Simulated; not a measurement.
# What r²SCAN and PBE0 cost for C3H4Na

C3H4Na (SMILES CC#[C][NaH-]) has 8 atoms, and is taken here with a charge of −1 and with spin multiplicity 3, which need not be its ground state. A run at the PBE0/def2-TZVPD level (182 basis functions) finished in 48 s, on 2 threads of an Arm Neoverse V1. Every run below took under a minute.

Neighbour distances: Na–C 2.36 Å, C–C 1.24 to 1.46 Å, Na–H 2.04 Å, C–H 1.11 Å. Single point, run with an electronic-structure code. Settings: def2-TZVPD (182 functions); unrestricted. PBE0 took 48 s on 2 threads of an Arm Neoverse V1. Result: energy −278.62834 hartree.

Another geometry was used too. Neighbour distances: Na–C 2.27 Å, C–C 1.21 to 1.47 Å, Na–H 1.68 Å, C–H 1.10 Å. Single point, run with an electronic-structure code. Settings: def2-SVPD (110 functions); unrestricted; no search from other starts. r²SCAN-D4 took 23 s on 2 threads of an Arm Neoverse V1. Result: energy −278.56297 hartree.

The PBE0/def2-TZVPD run was launched with `dft run input.yaml --threads 2 --pin off --max-ram 4350MiB --events-out events.jsonl --progress --plain --runs-dir runs`.

Each time is the wall time of a single run on a host shared with other jobs, which makes it rough. The program was a development build of December 2026, and later builds may differ in speed. Unless noted, its times include a search for a lower state from other starts. The results hold for the settings shown, and need not be converged.
